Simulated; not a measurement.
The cost of calculations on C2H4OSi

C2H4OSi (SMILES C#[Si]CO) has 8 atoms, and is taken here as neutral and with spin multiplicity 1. A run at the CCSD(T)/def2-TZVPP level (191 basis functions) took 37 s, on 2 threads of an Intel Xeon Platinum 8488C (Sapphire Rapids).

Neighbour distances: Si–C 1.64 to 1.93 Å, C–O 1.40 Å, O–H 0.96 Å, C–H 1.08 to 1.10 Å. Single points, computed with an electronic-structure code. Settings: def2-TZVPP (191 functions). Each run used 2 threads of an Intel Xeon Platinum 8488C (Sapphire Rapids).

Method     Energy (hartree)  Correlation energy (hartree)  HOMO–LUMO gap (eV)  Wall time  Notes
PBE-D4     −442.93168        –                             –                   1.3 s
r²SCAN-D4  −443.14066        –                             –                   2.4 s
B3LYP-D4   −443.28382        –                             –                   2.0 s
PBE0-D4    −442.95223        –                             3.69                1.9 s
ωB97M-V    −443.16568        –                             –                   5.5 s
CCSD(T)    −442.50842        −0.75570                      –                   37 s       8 frozen orbitals

At the same numerical settings on the same kind of machine, r²SCAN-D4 took about 1.8 times as long as PBE-D4, ωB97M-V about 4.2 times and CCSD(T) about 28 times.

The CCSD(T) run was launched with:
    dft run in.yaml --threads 2 --pin off --events-out ev --progress --plain --max-ram 4352MiB

Each time is the wall time of a single run on a shared host, where other jobs can slow it. The times of the program are those of a development build of December 2026. Unless noted, its times include a search for a lower state from other starts. The results hold for the settings shown, and need not be converged.
